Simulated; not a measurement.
# The cost of calculations on C3H9In

C3H9In has 13 atoms, and is taken here with a charge of +1 and with spin multiplicity 2. A run at the PBE0-D4/def2-TZVP level (197 basis functions) needed 5.5 s, on 4 threads of an Arm Neoverse V2, building on an earlier run. Every run below took under ten seconds.

Neighbour distances: In–C 2.20 Å, C–C 1.52 to 1.53 Å, In–H 1.74 Å, C–H 1.10 to 1.11 Å. Single points, run with an electronic-structure code. Settings: def2-TZVP (197 functions); unrestricted; no search from other starts; core potential; started from an earlier run. Each run used 4 threads of an Arm Neoverse V2.
- PBE-D4: 3.0 s; energy −309.39056 hartree
- r²SCAN-D4: 7.0 s; energy −309.55379 hartree
- PBE0-D4: 5.5 s; energy −309.41020 hartree

No ratio to PBE-D4 is drawn for r²SCAN-D4 or PBE0-D4, because of a start from an earlier run.

The PBE0-D4 run was launched with `dft run in.yaml --threads 4 --pin off --events-out ev --progress --plain --max-ram 3916MiB`.

Each time is the wall time of a single run on a host shared with other jobs, which makes it rough. The times of the program are those of a development build of December 2026. The results hold for the settings shown, and need not be converged.
